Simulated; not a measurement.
How long does PBE0 take for ScO2?

ScO2 (SMILES [O]=[Sc+]=[O]) has 3 atoms, and is taken here with a charge of +1 and with spin multiplicity 1. A run at the PBE0-D4/def2-SVP level (59 basis functions) took 1.4 s, on 2 threads of an AMD EPYC (Zen 3). Every run below took under ten seconds.

Neighbour distances: Sc–O 1.67 Å. Single points, run with an electronic-structure code. Hardware for each run: 2 threads of an AMD EPYC (Zen 3).

Method     Basis                    Energy (hartree)  Wall time  Notes
LDA        def2-TZVPP               −907.84376        1.4 s
PBE-D4     def2-TZVPP               −910.48054        1.9 s
r²SCAN-D4  def2-TZVPP               −910.73157        3.6 s
B3LYP-D4   def2-TZVPP               −910.83642        3.0 s
PBE0-D4    def2-SVP (59 functions)  −910.18597        1.4 s
ωB97M-V    def2-TZVPP               −910.71827        7.6 s
B2PLYP     def2-TZVPP               −910.59177        5.1 s      7 frozen orbitals

At the same numerical settings on the same kind of machine, r²SCAN-D4/def2-TZVPP took about 1.9 times as long as PBE-D4/def2-TZVPP, ωB97M-V/def2-TZVPP about 3.9 times and B2PLYP/def2-TZVPP about 2.6 times. No ratio to PBE-D4/def2-TZVPP is drawn for PBE0-D4/def2-SVP, since the runs differ in settings.

The PBE0-D4/def2-SVP run was launched with:
    dft run input.yaml --threads 2 --pin off --max-ram 5120MiB --backend cpu --events-out ev --progress --plain --runs-dir out

Each time is the wall time of a single run on a host shared with other jobs, which makes it rough. The times of the program are those of a development build of December 2026. Unless noted, its times include a search for a lower state from other starts. The results hold for the settings shown, and need not be converged.
